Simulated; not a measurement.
# What r²SCAN and CCSD(T) cost for C3H13NSi2

C3H13NSi2 (SMILES CC(C)[SiH2]N[SiH3]) has 19 atoms, and is taken here as neutral and with spin multiplicity 1. A run at the CCSD(T)/def2-SVP level (157 basis functions) needed 32 s, on 4 threads of an Arm Neoverse V1. Every run below took under a minute.

Neighbour distances include: Si–N 1.74 to 1.75 Å, Si–C 1.90 Å, C–C 1.53 Å, Si–H 1.49 to 1.50 Å. Single points, run with an electronic-structure code. Hardware for each run: 4 threads of an Arm Neoverse V1.
- MP2 (def2-TZVPP, 390 functions; 14 frozen orbitals): 11 s; energy −754.63490 hartree, correlation energy −1.00008 hartree
- CCSD(T) (def2-SVP, 157 functions; 14 frozen orbitals): 32 s; energy −754.15442 hartree, correlation energy −0.92359 hartree

No ratio is drawn from the two times, since the runs differ in settings.

Another geometry was used too. Neighbour distances include: Si–N 1.73 Å, Si–C 1.90 Å, C–C 1.53 Å, Si–H 1.46 to 1.47 Å. Single point, computed with an electronic-structure code. Settings: def2-SVP (157 functions); no search from other starts. r²SCAN-D4 took 2.1 s on 4 threads of an Arm Neoverse V1. Result: energy −755.44614 hartree.

The CCSD(T)/def2-SVP run was launched with `dft run input.yaml --threads 4 --pin off --max-ram 7830MiB --events-out events.jsonl --progress --plain --runs-dir runs`.

Each time is the wall time of a single run on a host shared with other jobs, which makes it rough. The program was a development build of December 2026, and later builds may differ in speed. Unless noted, its times include a search for a lower state from other starts. Results belong to these settings; their convergence is not shown here.
